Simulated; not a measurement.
# What PBE and CCSDT(Q) cost for BSiF

BSiF has 3 atoms, and is taken here as neutral and with spin multiplicity 5, which need not be its ground state. A run at the CCSDT(Q)/cc-pVTZ level (94 basis functions) needed 27 s, on one NVIDIA H100 GPU and 2 threads of an AMD EPYC 7R13 (Zen 3).

Neighbour distances: B–Si 1.90 Å, B–F 1.28 Å. Single points, run with an electronic-structure code.

| Method | Basis | Energy (hartree) | Correlation energy (hartree) | Dipole (D) | Wall time | Hardware | Notes |
| --- | --- | --- | --- | --- | --- | --- | --- |
| BLYP | cc-pVTZ (94 functions) | −414.00023 | – | – | 1.8 s | 1 × NVIDIA H100 + 2 threads, AMD EPYC 7R13 (Zen 3) | unrestricted |
| PBE | cc-pVTZ (94 functions) | −413.74101 | – | – | 1.3 s | 1 × NVIDIA H100 + 2 threads, AMD EPYC 7R13 (Zen 3) | unrestricted |
| r²SCAN | cc-pVTZ (94 functions) | −413.94490 | – | 1.06 | 1.5 s | 1 × NVIDIA H100 + 2 threads, AMD EPYC 7R13 (Zen 3) | unrestricted; also forces |
| HF | cc-pVTZ (94 functions) | −412.95030 | – | – | 0.85 s | 1 thread, AMD EPYC 7R13 (Zen 3) | unrestricted |
| B3LYP | cc-pVTZ (94 functions) | −414.03465 | – | – | 1.4 s | 1 × NVIDIA H100 + 2 threads, AMD EPYC 7R13 (Zen 3) | unrestricted |
| PBE0 | cc-pVTZ (94 functions) | −413.77132 | – | 1.06 | 1.4 s | 1 × NVIDIA H100 + 2 threads, AMD EPYC 7R13 (Zen 3) | unrestricted; also forces |
| ωB97M-V | cc-pVTZ (94 functions) | −413.95555 | – | 1.11 | 1.9 s | 1 × NVIDIA H100 + 2 threads, AMD EPYC 7R13 (Zen 3) | unrestricted; also forces |
| B2PLYP | cc-pVTZ (94 functions) | −413.81677 | – | – | 1.9 s | 1 × NVIDIA H100 + 2 threads, AMD EPYC 7R13 (Zen 3) | 7 frozen orbitals; unrestricted |
| RPA@PBE | cc-pVTZ (94 functions) | −413.54949 | −0.63437 | – | 2.0 s | 1 × NVIDIA H100 + 2 threads, AMD EPYC 7R13 (Zen 3) | 7 frozen orbitals; unrestricted |
| SC-NEVPT2(4,7) | cc-pVDZ (46 functions) | −413.17574 | – | – | 4.2 s | 1 thread, Arm Neoverse N1 | frozen core; restricted open-shell |
| CCSD(T) | cc-pVTZ (94 functions) | −413.35268 | −0.40237 | – | 5.5 s | 1 × NVIDIA H100 + 2 threads, AMD EPYC 7R13 (Zen 3) | 7 frozen orbitals; unrestricted; also forces |
| CCSD(T) | def2-QZVPP (184 functions) | −413.39981 | −0.43223 | – | 33 s | 4 threads, Arm Neoverse V1 | 7 frozen orbitals; unrestricted |
| CCSDT(Q) | cc-pVTZ (94 functions) | −413.35450 | −0.40419 | – | 27 s | 1 × NVIDIA H100 + 2 threads, AMD EPYC 7R13 (Zen 3) | 7 frozen orbitals; unrestricted |

No ratio to PBE/cc-pVTZ is drawn for the higher levels, because of different hardware or settings or searches for a lower state. CCSDT(Q)/cc-pVTZ lies 1.82 millihartree below CCSD(T)/cc-pVTZ.

The CCSDT(Q)/cc-pVTZ run was launched with `dft run in.yaml --threads 2 --pin off --events-out ev --progress --plain --max-ram 16896MiB --backend cuda --devices 0, --max-vram 18GiB`.

Times are wall-clock times, each measured once on a host shared with other jobs, which makes it rough. Other jobs may have used the GPU too. The program was a development build of December 2026, and later builds may differ in speed. Unless noted, its times include a search for a lower state from other starts. Results belong to these settings; their convergence is not shown here.
